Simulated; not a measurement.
GaSi2S2: results and run times by method

The system is a crystal of composition GaSi2S2. A run at the r²SCAN level (10 atoms, 12×12×2 k mesh) took 62 s, on 1 thread of an AMD EPYC 7R43 (Zen 3). Every run below took under five minutes.

Cell: 10 atoms, space group P-3m1, edges of 3.600, 3.600 and 22.940 Å, angles of 90°, 90° and 120°, 25.75 Å³ per atom. Single points with forces and stress, computed with an electronic-structure code. Settings: no spin polarisation. Each one ran with 1 thread of an AMD EPYC 7R43 (Zen 3).

Method  Basis        k mesh   Gap (eV)  Pressure (GPa)  Largest force (eV/Å)  Wall time
PBE     PAW, 420 eV  6×6×1    0.67      0.0             0.028                 7.4 s
r²SCAN  PAW, 500 eV  12×12×2  0.86      −1.5            0.279                 62 s

No cost ratio is given, since the runs differ in settings.

The r²SCAN run was launched with:
    dft run input.yaml --threads 1 --pin off --max-ram 2560MiB --backend cpu --events-out ev --progress --plain --runs-dir out

Times are wall-clock times, each measured once on a shared host, where other jobs can slow it. The times of the program are those of a development build of December 2026. Gaps are read on the k mesh, which can miss the band edges. The results hold for the settings shown, and need not be converged.
